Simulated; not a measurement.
# Timings for C2HF3Hf: LDA, CCSD(T) and more

C2HF3Hf (SMILES C#[C][Hf]([F])([F])[F]) has 7 atoms, and is taken here as neutral and with spin multiplicity 1. A run at the CCSD(T)/def2-TZVPP level (225 basis functions) needed 3.8 min, on 4 threads of an Arm Neoverse V1. Every run below took under five minutes.

Neighbour distances: Hf–F 1.89 Å, Hf–C 2.17 Å, C–C 1.21 Å, C–H 1.07 Å. Single points, computed with an electronic-structure code. Settings: core potential. Each run used 4 threads of an Arm Neoverse V1.

| Method | Basis | Energy (hartree) | Correlation energy (hartree) | HOMO–LUMO gap (eV) | Dipole (D) | Wall time | Notes |
| --- | --- | --- | --- | --- | --- | --- | --- |
| LDA | def2-TZVPP (225 functions) | −422.01916 | – | 4.92 | – | 1.2 s |  |
| BLYP-D4 | def2-TZVPP (225 functions) | −424.70188 | – | 4.93 | – | 2.2 s |  |
| B97M-V | def2-TZVPP (225 functions) | −424.64941 | – | 5.41 | – | 10 s |  |
| r²SCAN-D4 | def2-TZVPP (225 functions) | −424.60463 | – | 5.43 | 1.52 | 5.5 s | also forces |
| CAM-B3LYP-D4 | def2-TZVPP (225 functions) | −424.60270 | – | 9.48 | – | 2.9 s |  |
| HSE06-D4 | def2-TZVPP (225 functions) | −424.33196 | – | 6.28 | – | 3.0 s |  |
| PBE0-D4 | def2-TZVPP (225 functions) | −424.34957 | – | 7.06 | – | 2.7 s |  |
| B2PLYP | def2-TZVPP (225 functions) | −424.42929 | – | – | – | 5.0 s | 5 frozen orbitals |
| MP2 | def2-QZVPP (396 functions) | −424.02756 | −1.50292 | – | – | 13 s | 5 frozen orbitals |
| RPA@PBE | def2-TZVPP (225 functions) | −424.45210 | −2.03688 | – | – | 6.0 s | 5 frozen orbitals |
| CCSD(T) | def2-TZVPP (225 functions) | −423.91971 | −1.41266 | – | – | 3.8 min | 5 frozen orbitals |

With matching settings and hardware, B2PLYP/def2-TZVPP took about 4.0 times as long as LDA/def2-TZVPP, RPA@PBE/def2-TZVPP about 4.8 times and CCSD(T)/def2-TZVPP about 180 times. No ratio to LDA/def2-TZVPP is drawn for r²SCAN-D4/def2-TZVPP or MP2/def2-QZVPP, since the runs differ in settings.

The CCSD(T)/def2-TZVPP run was launched with `dft run in.yaml --threads 4 --pin off --events-out ev --progress --plain --max-ram 10444MiB`.

Each time is the wall time of a single run on a shared host, where other jobs can slow it. The program was a development build of December 2026, and later builds may differ in speed. Unless noted, its times include a search for a lower state from other starts. The results hold for the settings shown, and need not be converged.
